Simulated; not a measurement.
# CHPSi: results and run times by method

CHPSi has 4 atoms, and is taken here as neutral and with spin multiplicity 3, which need not be its ground state. A run at the CCSDT(Q)/cc-pVDZ level (55 basis functions) took 2.3 min, on 1 thread of an Arm Neoverse V1. Every run below took under five minutes.

Neighbour distances: Si–P 2.09 Å, Si–C 1.77 Å, P–H 1.43 Å. Single points, run with an electronic-structure code. Each run used 1 thread of an Arm Neoverse V1.

| Method | Basis | Energy (hartree) | Correlation energy (hartree) | Wall time | Notes |
| --- | --- | --- | --- | --- | --- |
| BLYP | cc-pVDZ (55 functions) | −669.31927 | – | 9.0 s | unrestricted |
| PBE | cc-pVDZ (55 functions) | −668.97682 | – | 9.0 s | unrestricted |
| B97M-V | cc-pVDZ (55 functions) | −669.17570 | – | 25 s | unrestricted |
| r²SCAN | cc-pVDZ (55 functions) | −669.25408 | – | 18 s | unrestricted |
| HF | cc-pVDZ (55 functions) | −667.92344 | – | 4.2 s | unrestricted |
| B3LYP | cc-pVDZ (55 functions) | −669.36050 | – | 3.6 s | unrestricted |
| PBE0 | cc-pVDZ (55 functions) | −669.02552 | – | 4.2 s | unrestricted |
| ωB97M-V | cc-pVDZ (55 functions) | −669.26594 | – | 16 s | unrestricted |
| B2PLYP | cc-pVDZ (55 functions) | −669.02266 | – | 6.0 s | 11 frozen orbitals; unrestricted |
| MP2 | 6-31G (37 functions) | −667.93082 | −0.11759 | 1.9 s | 11 frozen orbitals; unrestricted |
| RPA@PBE | cc-pVDZ (55 functions) | −668.40907 | −0.53752 | 12 s | 11 frozen orbitals; unrestricted |
| SC-NEVPT2(10,10) | cc-pVDZ (55 functions) | −668.20725 | – | 46 s | frozen core; restricted open-shell |
| CCSD(T) | cc-pVDZ (55 functions) | −668.25657 | −0.34239 | 28 s | 11 frozen orbitals; unrestricted |
| BCCD(T) | cc-pVDZ (55 functions) | −668.25664 | −0.34246 | 30 s | 11 frozen orbitals; unrestricted |
| CCSDT(Q) | cc-pVDZ (55 functions) | −668.26183 | −0.34765 | 2.3 min | 11 frozen orbitals; unrestricted |

No ratio to PBE/cc-pVDZ is drawn for the higher levels, because of different settings or searches for a lower state. Some correlated runs don't start from the lowest Hartree–Fock determinant. ⟨S²⟩ of the unrestricted determinant reaches 3.09, against 2.00 for a pure spin state. CCSDT(Q)/cc-pVDZ lies 5.26 millihartree below CCSD(T)/cc-pVDZ. The T1 diagnostic reaches 0.054, so coupled cluster is less dependable here than usual.

The CCSDT(Q)/cc-pVDZ run was launched with `dft run in.yaml --threads 1 --pin off --events-out ev --progress --plain --max-ram 2393MiB`.

Each time is the wall time of a single run on a shared host, where other jobs can slow it. The times of the program are those of a development build of December 2026. Unless noted, its times include a search for a lower state from other starts. Results belong to these settings; their convergence is not shown here.
